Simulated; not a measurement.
# How long does r²SCAN take for C5H6N2S2?

C5H6N2S2 (SMILES C=Cc1nsnc1SC) has 15 atoms, and is taken here as neutral and with spin multiplicity 1. A run at the r²SCAN-D4/def2-SVP level (164 basis functions) finished in 0.84 s, on 4 threads of an AMD EPYC 9R45 (Zen 5). Every run below took under ten seconds.

Neighbour distances include: N–S 1.62 to 1.63 Å, C–S 1.73 to 1.81 Å, C–N 1.31 to 1.32 Å, C–C 1.33 to 1.44 Å. Single points, computed with an electronic-structure code. Each run used 4 threads of an AMD EPYC 9R45 (Zen 5).
- r²SCAN-D4 (def2-SVP, 164 functions; no search from other starts): 0.84 s; energy −1099.29589 hartree
- HF (STO-3G, 59 functions): 0.16 s; energy −1084.29423 hartree

No ratio is drawn from the two times, since the runs differ in settings.

The r²SCAN-D4/def2-SVP run was launched with `dft run input.yaml --threads 4 --pin off --max-ram 7830MiB --events-out events.jsonl --progress --plain --runs-dir runs`.

Times are wall-clock times, each measured once on a host shared with other jobs, which makes it rough. The program was a development build of December 2026, and later builds may differ in speed. Unless noted, its times include a search for a lower state from other starts. The results hold for the settings shown, and need not be converged.
